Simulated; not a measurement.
# The cost of calculations on Si2H2OF2

Si2H2OF2 (SMILES F[SiH](F)O[SiH]) has 7 atoms, and is taken here as neutral and with spin multiplicity 1. A run at the MP2/def2-TZVPP level (205 basis functions) needed 7.5 s, on 1 thread of an AMD EPYC 7R43 (Zen 3). Every run below took under a minute.

Neighbour distances: Si–F 1.62 Å, Si–O 1.66 to 1.70 Å, Si–H 1.48 to 1.57 Å. Single points, computed with an electronic-structure code. Hardware for each run: 1 thread of an AMD EPYC 7R43 (Zen 3).

| Method | Basis | Energy (hartree) | Correlation energy (hartree) | HOMO–LUMO gap (eV) | Dipole (D) | Wall time | Notes |
| --- | --- | --- | --- | --- | --- | --- | --- |
| PBE0 | def2-TZVPD (224 functions) | −854.89760 | – | 4.31 | 1.18 | 14 s | also forces |
| MP2 | def2-TZVPP (205 functions) | −854.05293 | −0.94666 | – | – | 7.5 s | 13 frozen orbitals |
| CCSD(T) | def2-SVP (88 functions) | −853.29856 | −0.76750 | – | – | 7.8 s | 13 frozen orbitals |

No ratio to PBE0/def2-TZVPD is drawn for MP2/def2-TZVPP or CCSD(T)/def2-SVP, since the runs differ in settings.

Another geometry was used too. Neighbour distances: Si–F 1.59 to 1.60 Å, Si–O 1.59 to 1.65 Å, Si–H 1.43 to 1.49 Å. Single point, run with an electronic-structure code. Settings: def2-SVP (88 functions); no search from other starts. r²SCAN-D4 took 2.6 s on 1 thread of an AMD EPYC 7R43 (Zen 3). Result: energy −854.67131 hartree, HOMO–LUMO gap 2.60 eV.

The MP2/def2-TZVPP run was launched with `dft run input.yaml --threads 1 --pin off --max-ram 2610MiB --events-out events.jsonl --progress --plain --runs-dir runs`.

Each time is the wall time of a single run on a host shared with other jobs, which makes it rough. The program was a development build of December 2026, and later builds may differ in speed. Unless noted, its times include a search for a lower state from other starts. The results hold for the settings shown, and need not be converged.
